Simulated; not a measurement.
# C2H2B at 6 levels of theory: results, times and hardware

C2H2B (SMILES b1c[cH+]1) has 5 atoms, and is taken here with a charge of +1 and with spin multiplicity 1. A run at the CCSD(T)/def2-TZVPP level (121 basis functions) finished in 3.2 s, on 2 threads of an Arm Neoverse V2. Every run below took under ten seconds.

Neighbour distances: C–C 1.45 Å, B–C 1.39 Å, C–H 1.08 Å. Single points, computed with an electronic-structure code. Settings: def2-TZVPP (121 functions). Each one ran with 2 threads of an Arm Neoverse V2.
- PBE-D4: 0.60 s; energy −101.68842 hartree
- r²SCAN-D4: 1.2 s; energy −101.76328 hartree
- B3LYP-D4: 0.75 s; energy −101.83845 hartree
- PBE0-D4: 0.70 s; energy −101.69712 hartree, HOMO–LUMO gap 6.41 eV
- ωB97M-V: 2.4 s; energy −101.79082 hartree
- CCSD(T) (3 frozen orbitals): 3.2 s; energy −101.58830 hartree, correlation energy −0.40694 hartree

With matching settings and hardware, ωB97M-V took about 2.0 times as long as r²SCAN-D4, and CCSD(T) about 2.6 times. No ratio to r²SCAN-D4 is drawn for B3LYP-D4 or PBE0-D4, because of a very short run.

The CCSD(T) run was launched with `dft run in.yaml --threads 2 --pin off --events-out ev --progress --plain --max-ram 4352MiB`.

Each time is the wall time of a single run on a host shared with other jobs, which makes it rough. The times of the program are those of a development build of December 2026. Unless noted, its times include a search for a lower state from other starts. Results belong to these settings; their convergence is not shown here.
